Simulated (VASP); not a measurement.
What PBE and PBE0 cost for NiAl16O24

The system is a supercell of composition NiAl16O24 with a charge of +1 per cell. A run at the PBE0 level (41 atoms, 1×1×1 k mesh) finished in 3.6 min in VASP, on one NVIDIA H100 GPU and 1 MPI rank on an AMD EPYC 7R13 (Zen 3).

Cell: 41 atoms, edges of 5.181, 10.361 and 10.361 Å, angles of 55.3°, 8.54 Å³ per atom. Single points with forces, stress and populations, computed with VASP 6.6.1. Settings: plane waves to 520 eV with PAW (Al, Ni, O); a 1×1×1 k mesh; spin-polarised; total moment held.

Method  Largest force (eV/Å)  Net moment (μB)  Wall time  Hardware                                                 Notes
PBE     0.021                 1.00             8.6 min    1 MPI rank, Intel Xeon Platinum 8481C (Sapphire Rapids)
PBE0    0.258                 1.00             3.6 min    1 × NVIDIA H100 + 1 MPI rank, AMD EPYC 7R13 (Zen 3)      PRECFOCK = Fast

No ratio is drawn from the two times, since the runs differ in hardware and settings. The time of PBE0 includes a first step with PBE, which took 1.7 min. A busy host probably lengthened the run of PBE0.

Each step of the PBE0 run was launched with:
    mpirun -np 1 vasp_gam > vasp.out

Each time is the wall time of a single run on a shared host, where other jobs can slow it. Other jobs may have used the GPU too. The 1×1×1 mesh is coarse, and a denser one would cost more. The results hold for the settings shown, and need not be converged.
